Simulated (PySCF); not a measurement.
The cost of calculations on LaN3O6

LaN3O6 has 10 atoms, and is taken here as neutral and with spin multiplicity 1. A run at the TPSSh level (159 basis functions) finished in 32 s in PySCF, on 4 threads of an AMD EPYC (Zen 3), building on an earlier run. Every run below took under a minute.

Neighbour distances: La–O 2.48 Å, La–N 2.95 Å, N–O 1.26 Å. Single points with forces, computed with PySCF 2.14.0. Settings: La lcecp-1-SVP with ECP46, O def2-SVP, N def2-SVP (159 functions); density fitting; started from an earlier run. Hardware for each run: 4 threads of an AMD EPYC (Zen 3).

Method  Energy (hartree)  HOMO–LUMO gap (eV)  Wall time
BP86    −646.78950        2.77                26 s
M06-L   −646.60993        3.20                34 s
TPSSh   −646.68409        4.05                32 s
ωB97X   −646.52116        10.19               30 s

No ratio to BP86 is drawn for M06-L, TPSSh or ωB97X, because of a start from an earlier run.

The TPSSh run was launched with:
    OMP_NUM_THREADS=4 python run.py

Each time is the wall time of a single run on a shared host, where other jobs can slow it. The results hold for the settings shown, and need not be converged.
